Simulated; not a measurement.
# Zr7AsHO16 at 2 levels of theory: results, times and hardware

The system is a supercell of composition Zr7AsHO16 with a charge of +1 per cell. A run at the r²SCANh level (25 atoms, 1×1×1 shifted k mesh) took 46 s, on 8 threads of an Arm Neoverse V2. Every run below took under a minute.

Cell: 25 atoms, edges of 7.358 Å, angles of 121°, 121° and 88.2°, 11.08 Å³ per atom. Single points with forces, run with an electronic-structure code. Settings: a 1×1×1 shifted k mesh; spin-polarised; total moment held. Hardware for each run: 8 threads of an Arm Neoverse V2.
- PBE (plane waves to 420 eV with PAW (an earlier set)): 3.0 s; gap 0.32 eV, largest force 5.193 eV/Å, net moment 1.00 μB
- r²SCANh (plane waves to 500 eV with PAW (an earlier set)): 46 s; gap 1.33 eV, largest force 5.684 eV/Å, net moment 1.00 μB

No cost ratio is given, since the runs differ in settings. At one k point in this cell, the results of r²SCANh may be off. The forces show that the atoms are well away from equilibrium.

The r²SCANh run was launched with `dft run input.yaml --threads 8 --pin off --max-ram 18841MiB --backend cpu --events-out ev --progress --plain --runs-dir out`.

Times are wall-clock times, each measured once on a shared host, where other jobs can slow it. The times of the program are those of a development build of December 2026. With spin, its times can include a search for a lower state. Gaps lie between the cell's highest filled and lowest empty level on the k mesh. The 1×1×1 mesh is coarse, and a denser one would cost more. Results belong to these settings; their convergence is not shown here.
